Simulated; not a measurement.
# CuInSeS: results and run times by method

The system is a crystal of composition CuInSeS. A run at the HSE06 level (16 atoms, 4×4×4 k mesh) took 9.3 min, on 8 threads of an Intel Xeon 6975P-C (Granite Rapids).

Starting cell: 16 atoms, space group Pc, edges of 6.959, 6.959 and 8.014 Å, angles of 90°, 90° and 109.7°, 22.84 Å³ per atom. Relaxations of cell and atoms, run with an electronic-structure code. Further output: fields on a grid. Settings: a 6×6×6 k mesh; no spin polarisation.
- PBE (plane waves to 420 eV with PAW): 8.9 min on 4 threads of an Intel Xeon 6975P-C (Granite Rapids); relaxed volume 23.56 Å³/atom, no gap
- PBEsol (plane waves to 420 eV with PAW): 53 min on 4 threads of an Intel Xeon at 2.5 GHz (Skylake/Cascade Lake); relaxed volume 22.33 Å³/atom, no gap
- r²SCAN (plane waves to 500 eV with PAW): 12 min on 4 threads of an AMD EPYC 9R45 (Zen 5); relaxed volume 22.82 Å³/atom, gap 0.21 eV

No ratio to PBE is drawn for r²SCAN, since the runs differ in hardware and settings.

Another cell: 16 atoms, space group Pc, edges of 6.909, 6.911 and 7.958 Å, angles of 90°, 90° and 109.9°, 22.33 Å³ per atom. Single points with forces, stress and bands on a path, run with an electronic-structure code. Settings: plane waves to 420 eV with PAW; no spin polarisation.
- PBEsol (6×6×6 mesh; also DOS and fields on a grid): 11 min on 4 threads of an Intel Xeon at 2.5 GHz (Skylake/Cascade Lake); no gap, pressure 0.0 GPa, largest force 0.001 eV/Å
- HSE06 (4×4×4 mesh): 9.3 min on 8 threads of an Intel Xeon 6975P-C (Granite Rapids); gap 0.91 eV, pressure 1.9 GPa, largest force 0.590 eV/Å

No cost ratio is given, since the runs differ in hardware and settings.

The HSE06 run was launched with `dft run input.yaml --threads 8 --pin off --max-ram 20480MiB --backend cpu --events-out ev --progress --plain --runs-dir out`.

Times are wall-clock times, each measured once on a host shared with other jobs, which makes it rough. The times of the program are those of a development build of December 2026. Gaps are read on the k mesh, which can miss the band edges. The results hold for the settings shown, and need not be converged.
